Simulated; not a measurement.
# Timings for CHFINaSi: r²SCAN, CCSD(T) and more

CHFINaSi has 6 atoms, and is taken here as neutral and with spin multiplicity 1. A run at the CCSD(T)/def2-SVP level (92 basis functions) needed 18 s, on 1 thread of an Arm Neoverse V1. Every run below took under a minute.

Neighbour distances include: C–I 2.13 Å, Na–Si 2.86 Å, Si–F 1.77 Å, Si–C 1.79 Å. Single points, run with an electronic-structure code. Settings: core potential. Hardware for each run: 1 thread of an Arm Neoverse V1.
- MP2 (def2-TZVPP, 200 functions; 12 frozen orbitals): 11 s; energy −886.62615 hartree, correlation energy −1.19798 hartree
- CCSD(T) (def2-SVP, 92 functions; 12 frozen orbitals): 18 s; energy −885.66710 hartree, correlation energy −0.57902 hartree

No ratio is drawn from the two times, since the runs differ in settings.

Another geometry was used too. Neighbour distances include: C–I 2.18 Å, Na–Si 2.71 Å, Si–F 1.77 Å, Si–C 1.80 Å. Single point, run with an electronic-structure code. Settings: def2-SVP (92 functions); no search from other starts; core potential. r²SCAN-D4 took 3.9 s on 1 thread of an Arm Neoverse V1. Result: energy −887.79876 hartree.

The CCSD(T)/def2-SVP run was launched with `dft run input.yaml --threads 1 --pin off --max-ram 2610MiB --events-out events.jsonl --progress --plain --runs-dir runs`.

Each time is the wall time of a single run on a shared host, where other jobs can slow it. The program was a development build of December 2026, and later builds may differ in speed. Unless noted, its times include a search for a lower state from other starts. The results hold for the settings shown, and need not be converged.
